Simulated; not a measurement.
C4H8N2Si: results and run times by method

C4H8N2Si (SMILES Cn1cc([SiH3])cn1) has 15 atoms, and is taken here as neutral and with spin multiplicity 1. A run at the r²SCAN-D4/def2-SVP level (142 basis functions) needed 1.6 s, on 2 threads of an Intel Xeon 6975P-C (Granite Rapids).

Neighbour distances include: Si–C 1.87 Å, N–N 1.33 Å, C–N 1.32 to 1.43 Å, C–C 1.38 to 1.41 Å. Single points, computed with an electronic-structure code. Hardware for each run: 2 threads of an Intel Xeon 6975P-C (Granite Rapids).

Method     Basis                     Energy (hartree)  HOMO–LUMO gap (eV)  Wall time  Notes
r²SCAN-D4  def2-SVP (142 functions)  −555.74525        5.72                1.6 s      no search from other starts
HF         STO-3G (47 functions)     −547.34208        –                   0.20 s

No ratio is drawn from the two times, since the runs differ in settings.

The r²SCAN-D4/def2-SVP run was launched with:
    dft run input.yaml --threads 2 --pin off --max-ram 5220MiB --events-out events.jsonl --progress --plain --runs-dir runs

Times are wall-clock times, each measured once on a host shared with other jobs, which makes it rough. The times of the program are those of a development build of December 2026. Unless noted, its times include a search for a lower state from other starts. Results belong to these settings; their convergence is not shown here.
